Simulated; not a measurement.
C2FNaSe: results and run times by method

C2FNaSe has 5 atoms, and is taken here as neutral and with spin multiplicity 1. A run at the r²SCAN-D4/def2-SVP level (89 basis functions) took 3.6 s, on 1 thread of an Arm Neoverse V2. Every run below took under ten seconds.

Neighbour distances: Na–C 2.16 Å, C–F 1.32 Å, C–C 1.20 Å. No bond of normal length joins C2FNa and Se, which come within 2.64 Å. Single points, run with an electronic-structure code. Each run used 1 thread of an Arm Neoverse V2.

Method     Basis                    Energy (hartree)  Wall time  Notes
r²SCAN-D4  def2-SVP (89 functions)  −2739.06675       3.6 s      no search from other starts
HF         STO-3G (42 functions)    −2706.03960       0.58 s

No ratio is drawn from the two times, since the runs differ in settings.

The r²SCAN-D4/def2-SVP run was launched with:
    dft run input.yaml --threads 1 --pin off --max-ram 2610MiB --events-out events.jsonl --progress --plain --runs-dir runs

Times are wall-clock times, each measured once on a shared host, where other jobs can slow it. The times of the program are those of a development build of December 2026. Unless noted, its times include a search for a lower state from other starts. The results hold for the settings shown, and need not be converged.
